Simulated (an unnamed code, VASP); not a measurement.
# What PBE and r²SCAN cost for BaSbO3

The system is a crystal of composition BaSbO3. A run at the r²SCAN level (10 atoms, 6×6×6 k mesh) finished in 15 min in VASP, with 1 MPI rank on an Intel Xeon Platinum 8375C (Ice Lake).

Starting cell: 10 atoms, space group Fm-3m, edges of 6.107 Å, angles of 60°, 16.11 Å³ per atom. Relaxation of cell and atoms, computed with the unnamed code. Further output: DOS, Bader charges, populations and fields on a grid. Settings: plane waves to 420 eV with PAW; a 7×7×7 k mesh; no spin polarisation; started from an earlier run; PBE. Result: relaxed volume 15.71 Å³/atom, gap 0.72 eV.

Another cell: 10 atoms, space group Fm-3m, edges of 6.099 Å, angles of 60°, 16.04 Å³ per atom. Single point with forces and stress, run with VASP 6.6.1. Settings: plane waves to 660 eV with PAW (Ba_sv, O, Sb); a 6×6×6 k mesh; no spin polarisation. r²SCAN took 15 min with 1 MPI rank on an Intel Xeon Platinum 8375C (Ice Lake). Result: gap 0.48 eV, pressure −6.5 GPa, largest force 0.463 eV/Å.

The time of r²SCAN includes a first step with PBE, which took 3.4 min.

Each step of the r²SCAN run was launched with `mpirun -np 1 vasp_std > vasp.out`.

Each time is the wall time of a single run on a host shared with other jobs, which makes it rough. The unnamed code was a development build of December 2026. Gaps are read on the k mesh, which can miss the band edges. The results hold for the settings shown, and need not be converged.
